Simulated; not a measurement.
# The cost of calculations on Ga48SiN48

The system is a supercell of composition Ga48SiN48. A run at the HSE06 level (97 atoms, 1×1×1 shifted k mesh) finished in 38 s, on one NVIDIA GB200 GPU and 8 threads of an Arm Neoverse V2. Every run below took under a minute.

Cell: 97 atoms, edges of 9.548, 11.025 and 10.371 Å, angles of 90°, 11.26 Å³ per atom. Single points with forces, populations and analysis of states, computed with an electronic-structure code. Settings: a 1×1×1 shifted k mesh; no spin polarisation; symmetry off. Hardware for each run: one NVIDIA GB200 GPU and 8 threads of an Arm Neoverse V2.

| Method | Basis | Gap (eV) | Largest force (eV/Å) | Wall time |
| --- | --- | --- | --- | --- |
| r²SCAN | PAW, 500 eV | 0.85 | 0.238 | 4.6 s |
| HSE06 | PAW, 420 eV | 1.40 | 0.314 | 38 s |

No cost ratio is given, since the runs differ in settings.

The HSE06 run was launched with `dft run in.yaml --threads 8 --pin off --max-ram 118750MiB --runs-dir r --events-out ev --progress --plain --backend cuda --devices 0, --max-vram 170GiB`.

Each time is the wall time of a single run on a shared host, where other jobs can slow it. Other jobs may have used the GPU too. The times of the program are those of a development build of December 2026. Gaps lie between the cell's highest filled and lowest empty level on the k mesh. The results hold for the settings shown, and need not be converged.
